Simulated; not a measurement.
# Timings for SiH3OCl: PBE and PBE0

SiH3OCl has 6 atoms, and is taken here as neutral and with spin multiplicity 1. A geometry optimisation at the PBE0/def2-SVP level (65 basis functions) needed 18 s, on 1 thread of an Arm Neoverse V1. Every run below took under a minute.

Neighbour distances at the start: Si–Cl 2.11 Å, Si–H 1.53 Å, O–H 0.97 to 0.98 Å. No bond of normal length joins SiHCl and H2O, which come within 2.67 Å. Geometry optimisation, computed with an electronic-structure code. Settings: def2-SVP (65 functions). PBE0 took 18 s on 1 thread of an Arm Neoverse V1. Result: energy −826.07666 hartree, dipole 3.91 D.

Neighbour distances at the start: Si–Cl 2.14 Å, Si–H 1.54 Å, O–H 0.98 to 0.99 Å. No bond of normal length joins SiHCl and H2O, which come within 2.67 Å. Geometry optimisation, computed with an electronic-structure code. Settings: 6-31G* (59 functions). PBE took 16 s on 1 thread of an Arm Neoverse V1. Result: energy −826.26204 hartree, dipole 3.98 D.

The PBE0/def2-SVP run was launched with `dft run input.yaml --threads 1 --pin off --max-ram 2048MiB --backend cpu --events-out ev --progress --plain --runs-dir out`.

Each time is the wall time of a single run on a host shared with other jobs, which makes it rough. The program was a development build of December 2026, and later builds may differ in speed. Unless noted, its times include a search for a lower state from other starts. Results belong to these settings; their convergence is not shown here.
